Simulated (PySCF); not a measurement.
# Timings for C5H3BF3NS: KT3 and B3LYP

C5H3BF3NS (SMILES FC(F)(F)c1cnbc(S)c1) has 14 atoms, and is taken here as neutral and with spin multiplicity 1. A run at the B3LYP/def2-SVP level (173 basis functions) took 12 s in PySCF, on 1 thread of an Intel Xeon Platinum 8581C (Emerald Rapids). Every run below took under a minute.

Neighbour distances include: C–S 1.76 Å, C–F 1.34 to 1.35 Å, C–N 1.32 Å, C–C 1.39 to 1.50 Å. Single point, computed with PySCF 2.14.0 (with in-house routines). Settings: def2-SVP (173 functions); density fitting; continuum solvent, methanol. B3LYP took 12 s on 1 thread of an Intel Xeon Platinum 8581C (Emerald Rapids). Result: energy −969.10280 hartree, HOMO–LUMO gap 3.78 eV, dipole 4.15 D.

The geometry is the same as above. NMR calculation, computed with PySCF 2.14.0 (with in-house routines). Settings: pcSseg-1 (209 functions); density fitting; continuum solvent, methanol. KT3 took 25 s on 1 thread of an Intel Xeon Platinum 8581C (Emerald Rapids). Result: mean C shielding 56.0 ppm, mean H shielding 25.13 ppm, HOMO–LUMO gap 2.31 eV.

Each time is the wall time of a single run on a shared host, where other jobs can slow it. Results belong to these settings; their convergence is not shown here.
